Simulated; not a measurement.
SiNH5Cl2 at 12 levels of theory: results, times and hardware

SiNH5Cl2 has 9 atoms, and is taken here as neutral and with spin multiplicity 1. A run at the CCSD(T)/def2-TZVPP level (227 basis functions) took 66 s, on 4 threads of an Arm Neoverse V2. Every run below took under five minutes.

Neighbour distances: Si–Cl 2.05 Å, Si–H 1.47 Å, N–H 1.01 Å. No bond of normal length joins SiH2Cl2 and NH3, which come within 2.95 Å. The geometry need not be a minimum. Single points, computed with an electronic-structure code. Each one ran with 4 threads of an Arm Neoverse V2.

Method     Basis                       Energy (hartree)  Correlation energy (hartree)  HOMO–LUMO gap (eV)  Wall time  Notes
LDA        def2-TZVPP (227 functions)  −1263.18450       –                             –                   0.90 s
PBE-D4     def2-TZVPP (227 functions)  −1267.21866       –                             –                   1.4 s
B97M-V     def2-TZVPP (227 functions)  −1267.49339       –                             –                   6.0 s
r²SCAN-D4  def2-TZVPP (227 functions)  −1267.69651       –                             –                   3.0 s
HF         STO-3G (37 functions)       −1251.48774       –                             –                   0.10 s
B3LYP-D4   def2-TZVPP (227 functions)  −1267.88222       –                             –                   1.9 s
PBE0-D4    def2-TZVPP (227 functions)  −1267.32854       –                             8.40                2.3 s
ωB97M-V    def2-TZVPP (227 functions)  −1267.71728       –                             –                   6.0 s
PBE-QIDH   def2-TZVPP (227 functions)  −1267.06826       –                             –                   3.5 s      16 frozen orbitals
MP2        def2-QZVPP (417 functions)  −1266.30196       −0.80353                      –                   11 s       16 frozen orbitals
RPA@PBE    def2-TZVPP (227 functions)  −1266.65419       −1.24259                      –                   3.0 s      16 frozen orbitals
CCSD(T)    def2-TZVPP (227 functions)  −1266.28535       −0.82468                      –                   66 s       16 frozen orbitals

On like hardware and at like settings, PBE-QIDH/def2-TZVPP took about 2.5 times as long as PBE-D4/def2-TZVPP, RPA@PBE/def2-TZVPP about 2.1 times and CCSD(T)/def2-TZVPP about 47 times. No ratio to PBE-D4/def2-TZVPP is drawn for MP2/def2-QZVPP, since the runs differ in settings.

The CCSD(T)/def2-TZVPP run was launched with:
    dft run in.yaml --threads 4 --pin off --events-out ev --progress --plain --max-ram 9574MiB

Times are wall-clock times, each measured once on a host shared with other jobs, which makes it rough. The program was a development build of December 2026, and later builds may differ in speed. Unless noted, its times include a search for a lower state from other starts. Results belong to these settings; their convergence is not shown here.
